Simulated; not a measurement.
# The cost of calculations on B2As

B2As has 3 atoms, and is taken here with a charge of +1 and with spin multiplicity 3, which need not be its ground state. A run at the PBE0-D4/def2-TZVP level (110 basis functions) needed 2.9 s, on 4 threads of an Arm Neoverse V1. Every run below took under ten seconds.

Neighbour distances: B–As 1.84 to 2.13 Å, B–B 1.54 Å. Single points, run with an electronic-structure code. Settings: def2-TZVP (110 functions); unrestricted; no search from other starts. Each one ran with 4 threads of an Arm Neoverse V1.
- PBE-D4 (started from an earlier run): 1.1 s; energy −2284.65763 hartree
- r²SCAN-D4 (started from an earlier run): 2.6 s; energy −2285.02705 hartree
- PBE0-D4: 2.9 s; energy −2284.72181 hartree

No ratio to PBE-D4 is drawn for r²SCAN-D4 or PBE0-D4, because of different settings or a start from an earlier run.

The PBE0-D4 run was launched with `dft run in.yaml --threads 4 --pin off --events-out ev --progress --plain --max-ram 3916MiB`.

Each time is the wall time of a single run on a shared host, where other jobs can slow it. The program was a development build of December 2026, and later builds may differ in speed. The results hold for the settings shown, and need not be converged.
